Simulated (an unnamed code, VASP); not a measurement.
# The cost of calculations on Ti2SiN4

The system is a crystal of composition Ti2SiN4. A relaxation of cell and atoms at the r²SCAN+rVV10 level (7 atoms, 8×8×8 k mesh) took 2.7 min in the unnamed code, on 4 threads of an AMD EPYC (Zen 3).

Starting cell: 7 atoms, space group I-42m, edges of 5.187 Å, angles of 126.6°, 126.6° and 78.9°, 12.42 Å³ per atom. Relaxation of cell and atoms, computed with the unnamed code. Further output: fields on a grid. Settings: plane waves to 500 eV with PAW; an 8×8×8 k mesh; no spin polarisation. r²SCAN+rVV10 took 2.7 min on 4 threads of an AMD EPYC (Zen 3). Result: relaxed volume 12.42 Å³/atom, gap 1.89 eV.

The cell is the same as at the start above. Single point with forces, stress and fields on a grid, computed with VASP 6.6.1. Settings: plane waves to 600 eV with PAW (N, Si, Ti_sv); a 6×6×6 k mesh; no spin polarisation; PBEsol. Result: gap 1.67 eV, pressure 0.1 GPa, largest force 0.022 eV/Å.

The r²SCAN+rVV10 run was launched with `dft run input.yaml --threads 4 --pin off --max-ram 4608MiB --backend cpu --events-out ev --progress --plain --runs-dir out`.

Times are wall-clock times, each measured once on a shared host, where other jobs can slow it. The unnamed code was a development build of December 2026, and later builds may differ in speed. Gaps are read on the k mesh, which can miss the band edges. Results belong to these settings; their convergence is not shown here.
